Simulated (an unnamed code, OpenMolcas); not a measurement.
# What HF and TPSS cost for C4H8

C4H8 has 12 atoms, and is taken here with a charge of −1 and with spin multiplicity 2. A run at the TPSS/def2-TZVPD level (220 basis functions) needed 3.7 min in OpenMolcas, on 1 thread of an Arm Neoverse V1.

Neighbour distances: C–C 1.54 Å, C–H 1.09 Å. Single points with forces, computed with OpenMolcas 26.06. Settings: unrestricted. Each run used 1 thread of an Arm Neoverse V1.
- TPSS (def2-TZVPD, 220 functions; RICD fitting): 3.7 min; energy −157.23990 hartree
- HF (6-31G, 52 functions): 3.6 s; energy −155.80302 hartree

No cost ratio is given, since the runs differ in settings. The highest filled level lies above zero in at least one run, where the extra charge is then held only by the finite basis.

The geometry is the same as above. Single point, run with the unnamed code. Settings: STO-6G (28 functions); unrestricted; density fitting; scalar-relativistic; CCSDT(Q) (4 frozen orbitals). Result: energy −155.58410 hartree, correlation energy −0.29846 hartree.

The TPSS/def2-TZVPD run was launched with `pymolcas job.input > job.log`.

Times are wall-clock times, each measured once on a host shared with other jobs, which makes it rough. The unnamed code was a development build of December 2026. The results hold for the settings shown, and need not be converged.
